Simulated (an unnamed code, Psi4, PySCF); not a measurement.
What CCSD(T) cost for SnHSF

SnHSF (SMILES [F][Sn][SH]) has 4 atoms, and is taken here as neutral and with spin multiplicity 1. A run at the CCSD(T)/def2-QZVPP level (239 basis functions) took 39 s in the unnamed code, on 4 threads of an AMD EPYC 9R45 (Zen 5).

Neighbour distances: Sn–S 2.43 Å, Sn–F 1.95 Å, S–H 1.35 Å. Single points, computed with the unnamed code. Settings: core potential. Each one ran with 4 threads of an AMD EPYC 9R45 (Zen 5).

Method     Basis                       Energy (hartree)  Correlation energy (hartree)  HOMO–LUMO gap (eV)  Dipole (D)  Wall time  Notes
BLYP-D4    def2-TZVPP (137 functions)  −713.03891        –                             3.15                –           0.45 s
revPBE-D4  def2-TZVPP (137 functions)  −713.03351        –                             3.25                –           0.45 s
B97M-V     def2-TZVPP (137 functions)  −712.94187        –                             3.45                –           1.2 s
r²SCAN-D4  def2-TZVPP (137 functions)  −713.09472        –                             3.56                2.13        0.90 s     also forces
HSE06-D4   def2-TZVPP (137 functions)  −712.84060        –                             4.18                –           0.65 s
PBE0-D4    def2-TZVPP (137 functions)  −712.85345        –                             4.93                –           0.50 s
ωB97X-V    def2-TZVPP (137 functions)  −712.96128        –                             8.92                –           1.3 s
B2PLYP     def2-TZVPP (137 functions)  −712.69530        –                             –                   –           0.90 s     10 frozen orbitals
RPA@PBE    def2-TZVPP (137 functions)  −712.08722        −1.09601                      –                   –           1.0 s      10 frozen orbitals
CCSD(T)    def2-TZVPP (137 functions)  −711.81047        −0.76870                      –                   –           4.7 s      10 frozen orbitals
CCSD(T)    def2-QZVPP (239 functions)  −712.05901        −0.99863                      –                   –           39 s       10 frozen orbitals

On like hardware and at like settings, ωB97X-V/def2-TZVPP took about 1.1 times as long as B97M-V/def2-TZVPP, RPA@PBE/def2-TZVPP about 0.83 times and CCSD(T)/def2-TZVPP about 3.9 times. A ratio under one can come from fewer iterations or a quieter host. No ratio to B97M-V/def2-TZVPP is drawn for the other higher levels, because of different settings or a very short run.

Neighbour distances: Sn–S 2.43 Å, Sn–F 1.95 Å, S–H 1.35 Å. Single points, run with Psi4 1.11. Settings: density fitting; core potential. Each one ran with 2 threads of an AMD EPYC (Zen 3).

Method     Basis                       Energy (hartree)  Correlation energy (hartree)  HOMO–LUMO gap (eV)  Dipole (D)  Notes
PBE-D4     def2-TZVPP (137 functions)  −712.82181        –                             3.22                2.11
r²SCAN-D4  def2-TZVPP (137 functions)  −713.09492        –                             3.56                2.13
ωB97M-V    def2-TZVPP (137 functions)  −712.98616        –                             8.70                2.39
MP2        def2-QZVPP (239 functions)  −712.04922        −0.98896                      –                   –           10 frozen orbitals; density fitting for correlation

No ratio to PBE-D4/def2-TZVPP is drawn for r²SCAN-D4/def2-TZVPP, ωB97M-V/def2-TZVPP or MP2/def2-QZVPP, since the runs differ in settings.

Neighbour distances: Sn–S 2.43 Å, Sn–F 1.95 Å, S–H 1.35 Å. Single points, run with PySCF 2.14.0. Settings: def2-TZVPP (137 functions); core potential. Each one ran with 1 thread of an Arm Neoverse V1.

Method     Energy (hartree)  Correlation energy (hartree)  HOMO–LUMO gap (eV)  Dipole (D)  Notes
PBE-D4     −712.82175        –                             3.22                2.10
r²SCAN-D4  −713.09471        –                             3.56                2.12
PBE0-D4    −712.85348        –                             4.93                2.28
B2PLYP     −712.69530        –                             –                   –           10 frozen orbitals
CCSD(T)    −711.81047        −0.76866                      –                   –           10 frozen orbitals

No ratio to PBE-D4 is drawn for the higher levels, since the runs differ in settings.

The CCSD(T)/def2-QZVPP run was launched with:
    dft run in.yaml --threads 4 --pin off --events-out ev --progress --plain --max-ram 10444MiB

Each time is the wall time of a single run on a shared host, where other jobs can slow it. The unnamed code was a development build of December 2026, and later builds may differ in speed. Unless noted, its times include a search for a lower state from other starts. The results hold for the settings shown, and need not be converged.
